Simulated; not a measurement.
C6H12CuN2O4 at 3 levels of theory: results, times and hardware

C6H12CuN2O4 has 25 atoms, and is taken here with a charge of +1 and with spin multiplicity 3, which need not be its ground state. A run at the PBE-QIDH/def2-TZVP level (489 basis functions) needed 7.5 s, on one NVIDIA H100 GPU and 2 threads of an AMD EPYC 7R13 (Zen 3), building on an earlier run. Every run below took under ten seconds.

Neighbour distances include: Cu–O 2.04 Å, Cu–N 2.32 Å, C–O 1.27 Å, C–C 1.41 Å. Single points, run with an electronic-structure code. Settings: def2-TZVP (489 functions); unrestricted; no search from other starts; density fitting. Hardware for each run: one NVIDIA H100 GPU and 2 threads of an AMD EPYC 7R13 (Zen 3).

Method    Energy (hartree)  Wall time  Notes
PBE-D4    −2285.89990       4.0 s      started from an earlier run
PBE0-D4   −2285.86720       4.0 s
PBE-QIDH  −2285.41798       7.5 s      21 frozen orbitals; started from an earlier run

No ratio to PBE-D4 is drawn for PBE0-D4 or PBE-QIDH, because of different settings or a start from an earlier run.

The PBE-QIDH run was launched with:
    dft run in.yaml --threads 2 --pin off --events-out ev --progress --plain --max-ram 22528MiB --backend cuda --devices 0, --max-vram 18GiB

Each time is the wall time of a single run on a host shared with other jobs, which makes it rough. Other jobs may have used the GPU too. The program was a development build of December 2026, and later builds may differ in speed. Results belong to these settings; their convergence is not shown here.
